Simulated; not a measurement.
C5H5F3O: results and run times by method

C5H5F3O (SMILES O=C1C(F)CC1(F)CF) has 14 atoms, and is taken here as neutral and with spin multiplicity 1. A run at the r²SCAN-D4/def2-SVP level (151 basis functions) finished in 2.1 s, on 4 threads of an Arm Neoverse V1.

Neighbour distances: C–F 1.36 to 1.38 Å, C–O 1.19 Å, C–C 1.53 to 1.55 Å, C–H 1.09 to 1.10 Å. Single points, run with an electronic-structure code. Hardware for each run: 4 threads of an Arm Neoverse V1.

Method     Basis                     Energy (hartree)  Wall time  Notes
r²SCAN-D4  def2-SVP (151 functions)  −567.52827        2.1 s      no search from other starts
HF         STO-3G (50 functions)     −557.85127        0.24 s

No ratio is drawn from the two times, since the runs differ in settings.

The r²SCAN-D4/def2-SVP run was launched with:
    dft run input.yaml --threads 4 --pin off --max-ram 7830MiB --events-out events.jsonl --progress --plain --runs-dir runs

Times are wall-clock times, each measured once on a shared host, where other jobs can slow it. The times of the program are those of a development build of December 2026. Unless noted, its times include a search for a lower state from other starts. Results belong to these settings; their convergence is not shown here.
